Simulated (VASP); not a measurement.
# How long does r²SCAN take for SrIn2?

The system is a crystal of composition SrIn2. A relaxation of cell and atoms at the r²SCAN level (6 atoms, 12×12×6 k mesh) finished in 1.9 h in VASP, with 1 MPI rank on an Intel Xeon.

Starting cell: 6 atoms, space group P6_3/mmc, edges of 5.044, 5.044 and 8.115 Å, angles of 90°, 90° and 120°, 29.81 Å³ per atom. Relaxations of cell and atoms, run with VASP 6.6.1. Settings: no spin polarisation.
- LDA (plane waves to 500 eV with PAW (In_d, Sr_sv); 5×5×3 mesh): 4.2 min with 1 MPI rank on an AMD EPYC (Zen 5); relaxed volume 27.40 Å³/atom, no gap
- PBEsol (plane waves to 600 eV with PAW (In_d, Sr_sv); 12×12×6 mesh): 75 min with 1 MPI rank on an Intel Xeon; relaxed volume 28.72 Å³/atom, no gap
- r²SCAN (plane waves to 550 eV with PAW (In_d, Sr_sv); 12×12×6 mesh): 1.9 h with 1 MPI rank on an Intel Xeon; relaxed volume 29.77 Å³/atom, no gap

No ratio to LDA is drawn for r²SCAN, since the runs differ in hardware and settings. The time of r²SCAN includes a first relaxation with PBE, which took 35 min.

Each step of the r²SCAN run was launched with `mpirun -np 1 vasp_std > vasp.out`.

Times are wall-clock times, each measured once on a host shared with other jobs, which makes it rough. Results belong to these settings; their convergence is not shown here.
